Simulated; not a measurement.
# The cost of calculations on C2H9BSi

C2H9BSi has 13 atoms, and is taken here with a charge of +1 and with spin multiplicity 2. A run at the PBE0-D4/def2-TZVP level (184 basis functions) took 2.5 s, on 4 threads of an Arm Neoverse V2, building on an earlier run. Every run below took under ten seconds.

Neighbour distances: B–Si 2.04 Å, B–C 1.57 Å, Si–H 1.51 Å, C–H 1.11 to 1.12 Å. Single points, computed with an electronic-structure code. Settings: def2-TZVP (184 functions); unrestricted; no search from other starts; started from an earlier run. Each run used 4 threads of an Arm Neoverse V2.

| Method | Energy (hartree) | Wall time |
| --- | --- | --- |
| PBE-D4 | −395.34434 | 1.9 s |
| r²SCAN-D4 | −395.55620 | 3.9 s |
| PBE0-D4 | −395.39193 | 2.5 s |

No ratio to PBE-D4 is drawn for r²SCAN-D4 or PBE0-D4, because of a start from an earlier run.

The PBE0-D4 run was launched with `dft run in.yaml --threads 4 --pin off --events-out ev --progress --plain --max-ram 3916MiB`.

Times are wall-clock times, each measured once on a host shared with other jobs, which makes it rough. The program was a development build of December 2026, and later builds may differ in speed. The results hold for the settings shown, and need not be converged.
